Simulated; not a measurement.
# How long does HSE06 take for MgZn32S32?

The system is a supercell of composition MgZn32S32. A run at the HSE06 level (65 atoms, 1×1×1 shifted k mesh) finished in 24 s, on one NVIDIA GB200 GPU and 8 threads of an Arm Neoverse V2. Every run below took under a minute.

Cell: 65 atoms, edges of 10.713 Å, angles of 90°, 18.91 Å³ per atom. Single point with forces, populations and analysis of states, run with an electronic-structure code. Settings: plane waves to 420 eV with PAW; a 1×1×1 shifted k mesh; no spin polarisation; symmetry off. HSE06 took 24 s on one NVIDIA GB200 GPU and 8 threads of an Arm Neoverse V2. Result: largest force 0.125 eV/Å.

At one k point in this cell, the results of HSE06 may be off.

Cell: 65 atoms, edges of 10.713 Å, angles of 90°, 18.91 Å³ per atom. Its atoms' positions may differ from those above. Single point with forces, populations and analysis of states, run with an electronic-structure code. Settings: plane waves to 500 eV with PAW; a 1×1×1 shifted k mesh; no spin polarisation; symmetry off. r²SCAN took 14 s on one NVIDIA H100 GPU and 4 threads of an AMD EPYC 7R13 (Zen 3). Result: gap 0.31 eV, largest force 0.052 eV/Å.

The HSE06 run was launched with `dft run in.yaml --threads 8 --pin off --max-ram 118750MiB --runs-dir r --events-out ev --progress --plain --backend cuda --devices 0, --max-vram 170GiB`.

Each time is the wall time of a single run on a shared host, where other jobs can slow it. Other jobs may have used the GPU too. The program was a development build of December 2026, and later builds may differ in speed. Gaps lie between the cell's highest filled and lowest empty level on the k mesh. Results belong to these settings; their convergence is not shown here.
